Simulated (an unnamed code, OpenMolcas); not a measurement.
How long does B3LYP take for C7H13N?

C7H13N (SMILES CCCCCCC#N) has 21 atoms, and is taken here as neutral and with spin multiplicity 3, which need not be its ground state. A run at the B3LYP-D4/def2-TZVP level (326 basis functions) took 2.6 min in the unnamed code, on 4 threads of an Intel Xeon at 2.5 GHz (Skylake/Cascade Lake).

Neighbour distances: C–N 1.15 Å, C–C 1.46 to 1.54 Å, C–H 1.09 to 1.10 Å. Single point with forces, run with the unnamed code. Settings: def2-TZVP (326 functions); unrestricted. B3LYP-D4 took 2.6 min on 4 threads of an Intel Xeon at 2.5 GHz (Skylake/Cascade Lake). Result: energy −329.22971 hartree, dipole 3.06 D.

Another geometry was used too. Neighbour distances: C–N 1.14 Å, C–C 1.44 to 1.54 Å, C–H 1.09 Å. Single point with forces, run with OpenMolcas 26.06. Settings: ANO-L-VDZP (177 functions); unrestricted HF. Result: energy −326.97432 hartree, dipole 3.26 D.

The B3LYP-D4/def2-TZVP run was launched with:
    dft run input.yaml --threads 4 --pin off --max-ram 11264MiB --backend cpu --events-out ev --progress --plain --runs-dir out

Times are wall-clock times, each measured once on a shared host, where other jobs can slow it. The unnamed code was a development build of December 2026, and later builds may differ in speed. Unless noted, its times include a search for a lower state from other starts. Results belong to these settings; their convergence is not shown here.
